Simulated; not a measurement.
# CLi at 16 levels of theory: results, times and hardware

CLi has 2 atoms, and is taken here with a charge of −1 and with spin multiplicity 5, which need not be its ground state. A run at the full CI/6-31++G** level (38 basis functions) needed 7.3 min, on 1 thread of an Arm Neoverse V2.

Neighbour distances: Li–C 2.01 Å. Single points, run with an electronic-structure code. Hardware for each run: 1 thread of an Arm Neoverse V2.

| Method | Basis | Energy (hartree) | Correlation energy (hartree) | Wall time | Notes |
| --- | --- | --- | --- | --- | --- |
| PBE | 6-31++G** (38 functions) | −45.37006 | – | 2.4 s | unrestricted |
| revPBE | 6-31++G** (38 functions) | −45.43953 | – | 2.7 s | unrestricted |
| B97M-V | 6-31++G** (38 functions) | −45.47883 | – | 12 s | unrestricted |
| r²SCAN | 6-31++G** (38 functions) | −45.42276 | – | 5.5 s | unrestricted; also forces |
| HF | 6-31++G** (38 functions) | −45.19943 | – | 0.18 s | unrestricted |
| B3LYP | 6-31++G** (38 functions) | −45.45520 | – | 2.7 s | unrestricted |
| PBE0 | 6-31++G** (38 functions) | −45.38065 | – | 2.5 s | unrestricted; also forces |
| ωB97M-V | 6-31++G** (38 functions) | −45.42019 | – | 4.3 s | unrestricted; also forces |
| B2PLYP | 6-31++G** (38 functions) | −45.38814 | – | 2.8 s | 2 frozen orbitals; unrestricted |
| MP2 | 6-31++G** (38 functions) | −45.27209 | −0.07426 | 0.45 s | 2 frozen orbitals; restricted open-shell; density fitting |
| RPA@PBE | 6-31++G** (38 functions) | −45.35828 | −0.16824 | 3.1 s | 2 frozen orbitals; unrestricted |
| SC-NEVPT2(4,9) | cc-pVDZ (28 functions) | −45.27266 | – | 1.4 s | frozen core; restricted open-shell; density fitting |
| BCCD | 6-31++G** (38 functions) | −45.28958 | −0.09014 | 1.6 s | 1 frozen orbital; unrestricted |
| CCSD(T) | 6-31++G** (38 functions) | −45.29108 | −0.09165 | 2.0 s | 2 frozen orbitals; unrestricted; also forces |
| CCSDT(Q) | 6-31++G** (38 functions) | −45.29180 | −0.09237 | 6.5 s | 2 frozen orbitals; unrestricted |
| full CI | 6-31++G** (38 functions) | −45.29171 | – | 7.3 min | 2 frozen orbitals; restricted open-shell |

No ratio to PBE/6-31++G** is drawn for the higher levels, because of different settings or searches for a lower state. The highest filled level lies above zero in at least one run, where the extra charge is then held only by the finite basis. CCSDT(Q)/6-31++G** lies 0.72 millihartree below CCSD(T)/6-31++G**.

The full CI/6-31++G** run was launched with `dft run in.yaml --threads 1 --pin off --events-out ev --progress --plain --max-ram 2393MiB`.

Times are wall-clock times, each measured once on a shared host, where other jobs can slow it. The program was a development build of December 2026, and later builds may differ in speed. Unless noted, its times include a search for a lower state from other starts. Results belong to these settings; their convergence is not shown here.
